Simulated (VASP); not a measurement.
# How long does r²SCAN take for BaCdSbF?

The system is a periodic cell of composition BaCdSbF. A run at the r²SCAN level (8 atoms, 5×5×2 shifted k mesh) finished in 16 min in VASP, with 1 MPI rank on an AMD EPYC (Zen 5).

Cell: 8 atoms, space group P1, edges of 4.757, 4.567 and 10.097 Å, angles of 91.8°, 93.2° and 91.2°, 27.36 Å³ per atom. Single points with forces and stress, run with VASP 6.6.1. Settings: no spin polarisation.

| Method | Basis | k mesh | Gap (eV) | Pressure (GPa) | Largest force (eV/Å) | Wall time | Hardware |
| --- | --- | --- | --- | --- | --- | --- | --- |
| LDA | PAW (Ba_sv, Cd, F, Sb), 600 eV | 4×4×2 shifted | 1.38 | −3.2 | 2.034 | 2.5 min | 1 MPI rank, Intel Xeon |
| r²SCAN | PAW (Ba_sv, Cd, F, Sb), 660 eV | 5×5×2 shifted | 1.38 | 0.2 | 2.297 | 16 min | 1 MPI rank, AMD EPYC (Zen 5) |

No ratio is drawn from the two times, since the runs differ in hardware and settings. The forces show that the atoms are well away from equilibrium. The time of r²SCAN includes a first step with PBE, which took 3.7 min.

Each step of the r²SCAN run was launched with `mpirun -np 1 vasp_std > vasp.out`.

Times are wall-clock times, each measured once on a host shared with other jobs, which makes it rough. Gaps are read on the k mesh, which can miss the band edges. The results hold for the settings shown, and need not be converged.
